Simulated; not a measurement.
# What PBE and CCSD(T) cost for C2H10O3Si2Zr

C2H10O3Si2Zr has 18 atoms, and is taken here as neutral and with spin multiplicity 1. A run at the CCSD(T)/def2-SVP level (187 basis functions) finished in 2.4 min, on 4 threads of an Arm Neoverse V1, building on an earlier run. Every run below took under five minutes.

Neighbour distances include: Zr–Si 3.33 Å, Zr–O 1.96 Å, Zr–C 2.23 Å, Si–O 1.68 Å. Single points, run with an electronic-structure code. Settings: no search from other starts. Each one ran with 4 threads of an Arm Neoverse V1.

| Method | Basis | Energy (hartree) | Correlation energy (hartree) | HOMO–LUMO gap (eV) | Dipole (D) | Wall time | Notes |
| --- | --- | --- | --- | --- | --- | --- | --- |
| LDA | def2-TZVP (329 functions) | −929.59900 | – | 4.12 | – | 3.3 s | core potential; started from an earlier run |
| PBE-D4 | def2-TZVP (329 functions) | −933.78667 | – | 4.26 | – | 5.5 s | core potential; started from an earlier run |
| r²SCAN-D4 | def2-TZVP (329 functions) | −934.24134 | – | 4.80 | 0.34 | 13 s | core potential; started from an earlier run; also forces |
| HF | STO-3G (80 functions) | −4376.93073 | – | 14.87 | – | 0.65 s |  |
| PBE0-D4 | def2-TZVP (329 functions) | −933.82769 | – | 6.52 | – | 10 s | core potential; started from an earlier run |
| r²SCAN0-D4 | def2-TZVP (329 functions) | −934.14955 | – | 6.87 | – | 16 s | core potential; started from an earlier run |
| ωB97M-V | def2-TZVP (329 functions) | −934.17836 | – | 10.52 | – | 28 s | core potential; started from an earlier run |
| MP2 | def2-TZVP (329 functions) | −932.62431 | −1.58785 | – | – | 11 s | 15 frozen orbitals; core potential; started from an earlier run |
| RPA@PBE | def2-TZVP (329 functions) | −933.44089 | −2.53010 | – | – | 18 s | 15 frozen orbitals; core potential; started from an earlier run |
| CCSD(T) | def2-SVP (187 functions) | −931.82128 | −1.38259 | – | – | 2.4 min | 15 frozen orbitals; core potential; started from an earlier run |

No ratio to PBE-D4/def2-TZVP is drawn for the higher levels, because of different settings or a start from an earlier run.

The CCSD(T)/def2-SVP run was launched with `dft run in.yaml --threads 4 --pin off --events-out ev --progress --plain --max-ram 4787MiB`.

Each time is the wall time of a single run on a shared host, where other jobs can slow it. The program was a development build of December 2026, and later builds may differ in speed. The results hold for the settings shown, and need not be converged.
